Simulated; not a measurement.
# C2H9PSi: results and run times by method

C2H9PSi has 13 atoms, and is taken here as neutral and with spin multiplicity 3, which need not be its ground state. A run at the PBE0-D4/def2-TZVP level (190 basis functions) finished in 16 s, on 4 threads of an Intel Xeon at 2.7 GHz. Every run below took under a minute.

Neighbour distances: Si–P 2.27 Å, C–P 1.88 Å, Si–H 1.51 Å, C–H 1.11 Å. Single points, run with an electronic-structure code. Settings: def2-TZVP (190 functions); unrestricted; no search from other starts. Hardware for each run: 4 threads of an Intel Xeon at 2.7 GHz.

| Method | Energy (hartree) | Wall time | Notes |
| --- | --- | --- | --- |
| PBE-D4 | −711.92885 | 7.5 s | started from an earlier run |
| r²SCAN-D4 | −712.24513 | 12 s | started from an earlier run |
| PBE0-D4 | −712.00012 | 16 s |  |

No ratio to PBE-D4 is drawn for r²SCAN-D4 or PBE0-D4, because of different settings or a start from an earlier run.

The PBE0-D4 run was launched with `dft run in.yaml --threads 4 --pin off --events-out ev --progress --plain --max-ram 3916MiB`.

Times are wall-clock times, each measured once on a host shared with other jobs, which makes it rough. The program was a development build of December 2026, and later builds may differ in speed. The results hold for the settings shown, and need not be converged.
